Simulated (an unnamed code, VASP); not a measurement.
# The cost of calculations on InAl2N3

The system is a crystal of composition InAl2N3. A relaxation of cell and atoms at the r²SCAN+rVV10 level (6 atoms, 8×8×4 k mesh) needed 45 min in VASP, with 1 MPI rank on an AMD EPYC (Zen 5).

Starting cell: 6 atoms, space group P-4m2, edges of 2.917, 2.917 and 8.904 Å, angles of 90°, 12.63 Å³ per atom. Relaxation of cell and atoms, run with VASP 6.6.1. Settings: plane waves to 660 eV with PAW (Al, In_d, N); an 8×8×4 k mesh; no spin polarisation. r²SCAN+rVV10 took 45 min with 1 MPI rank on an AMD EPYC (Zen 5). Result: relaxed volume 12.44 Å³/atom, no gap.

The time of r²SCAN+rVV10 includes a first relaxation with PBE, which took 14 min.

Starting cell: 12 atoms, space group P1, edges of 2.941, 5.912 and 8.721 Å, angles of 90.3°, 89.1° and 91.3°, 12.63 Å³ per atom. Relaxation of cell and atoms, run with the unnamed code. Settings: plane waves to 420 eV with PAW; a 6×4×2 k mesh; no spin polarisation; PBEsol. Result: relaxed volume 10.16 Å³/atom, gap 1.80 eV.

Each step of the r²SCAN+rVV10 run was launched with `mpirun -np 1 vasp_std > vasp.out`.

Times are wall-clock times, each measured once on a shared host, where other jobs can slow it. Gaps are read on the k mesh, which can miss the band edges. Results belong to these settings; their convergence is not shown here.
